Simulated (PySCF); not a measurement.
# Timings for C6H7F3Si: PBE and PBE0

C6H7F3Si (SMILES CC1=C[SiH2]C(C(F)(F)F)=C1) has 17 atoms, and is taken here as neutral and with spin multiplicity 1. An NMR calculation at the PBE0/pcSseg-1 level (212 basis functions) took 75 s in PySCF, on 1 thread of an Arm Neoverse N1. Every run below took under five minutes.

Neighbour distances include: Si–C 1.87 to 1.88 Å, C–F 1.34 Å, C–C 1.35 to 1.49 Å, Si–H 1.49 Å. NMR calculations, computed with PySCF 2.14.0 (with in-house routines). Settings: pcSseg-1 (212 functions); density fitting. Each one ran with 1 thread of an Arm Neoverse N1.

| Method | Mean C shielding (ppm) | Mean H shielding (ppm) | HOMO–LUMO gap (eV) | Wall time | Notes |
| --- | --- | --- | --- | --- | --- |
| PBE | 55.2 | 26.99 | 3.31 | 89 s |  |
| PBE0 | 59.0 | 27.00 | 5.22 | 75 s | continuum solvent, cyclohexane |

No ratio is drawn from the two times, since the runs differ in settings.

Each time is the wall time of a single run on a shared host, where other jobs can slow it. Results belong to these settings; their convergence is not shown here.
